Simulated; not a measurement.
# KCaBr3: results and run times by method

The system is a crystal of composition KCaBr3. A run at the HSE06 level (5 atoms, 4×4×4 k mesh) took 75 s, on 4 threads of an Intel Xeon 6975P-C (Granite Rapids). Every run below took under five minutes.

Cell: 5 atoms, space group Cm, edges of 5.685, 5.685 and 5.717 Å, angles of 89.4°, 89.4° and 90°, 36.95 Å³ per atom. Single points with forces, stress and bands on a path, computed with an electronic-structure code. Settings: a 4×4×4 k mesh; no spin polarisation. Hardware for each run: 4 threads of an Intel Xeon 6975P-C (Granite Rapids).

| Method | Basis | Gap (eV) | Pressure (GPa) | Largest force (eV/Å) | Wall time |
| --- | --- | --- | --- | --- | --- |
| LDA | PAW, 420 eV | 3.68 | −1.9 | 0.141 | 1.7 s |
| PBE | PAW, 420 eV | 4.04 | 0.5 | 0.013 | 3.3 s |
| r²SCAN | PAW, 500 eV | 4.71 | 0.0 | 0.001 | 4.1 s |
| HF | PAW, 420 eV | 11.34 | 2.6 | 0.114 | 1.7 min |
| HSE06 | PAW, 420 eV | 5.16 | 0.3 | 0.007 | 75 s |
| PBE0 | PAW, 420 eV | 5.87 | 0.3 | 0.007 | 68 s |

On like hardware and at like settings, PBE0 took about 40 times as long as LDA. No ratio to LDA is drawn for r²SCAN, since the runs differ in settings. From PBE to HSE06 the gap goes from 4.04 to 5.16 eV.

Starting cell: 5 atoms, space group Cm, edges of 5.742, 5.742 and 5.770 Å, angles of 89.1°, 89.1° and 90°, 38.04 Å³ per atom. Relaxations of cell and atoms, computed with an electronic-structure code. Settings: a 4×4×4 k mesh; no spin polarisation. Each one ran with 4 threads of an Intel Xeon 6975P-C (Granite Rapids).

| Method | Basis | Relaxed volume (Å³/atom) | Gap (eV) | Wall time |
| --- | --- | --- | --- | --- |
| PBEsol | PAW, 420 eV | 35.92 | 4.01 | 6.6 s |
| r²SCAN | PAW, 500 eV | 36.95 | 4.71 | 27 s |

No cost ratio is given, since the runs differ in settings.

The HSE06 run was launched with `dft run input.yaml --threads 4 --pin off --max-ram 5529MiB --backend cpu --events-out ev --progress --plain --runs-dir out`.

Times are wall-clock times, each measured once on a shared host, where other jobs can slow it. The times of the program are those of a development build of December 2026. Gaps are read on the k mesh, which can miss the band edges. The results hold for the settings shown, and need not be converged.
